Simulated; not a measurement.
# CH2ClSi: results and run times by method

CH2ClSi has 5 atoms, and is taken here as neutral and with spin multiplicity 2. A run at the CCSD(T)/def2-TZVPP level (143 basis functions) needed 48 s, on 2 threads of an Arm Neoverse V1.

Neighbour distances: C–Cl 1.80 Å, Si–C 1.89 Å, C–H 1.10 Å. Single points, computed with an electronic-structure code. Settings: def2-TZVPP (143 functions); unrestricted. Hardware for each run: 2 threads of an Arm Neoverse V1.

| Method | Energy (hartree) | Correlation energy (hartree) | Wall time | Notes |
| --- | --- | --- | --- | --- |
| PBE-D4 | −788.56027 | – | 6.5 s |  |
| r²SCAN-D4 | −788.85976 | – | 19 s |  |
| B3LYP-D4 | −788.98851 | – | 12 s |  |
| PBE0-D4 | −788.62639 | – | 9.5 s |  |
| ωB97M-V | −788.88218 | – | 33 s |  |
| CCSD(T) | −787.91980 | −0.49888 | 48 s | 11 frozen orbitals |

No ratio to PBE-D4 is drawn for the higher levels, because of different settings or searches for a lower state.

The CCSD(T) run was launched with `dft run in.yaml --threads 2 --pin off --events-out ev --progress --plain --max-ram 4352MiB`.

Times are wall-clock times, each measured once on a host shared with other jobs, which makes it rough. The program was a development build of December 2026, and later builds may differ in speed. Unless noted, its times include a search for a lower state from other starts. The results hold for the settings shown, and need not be converged.
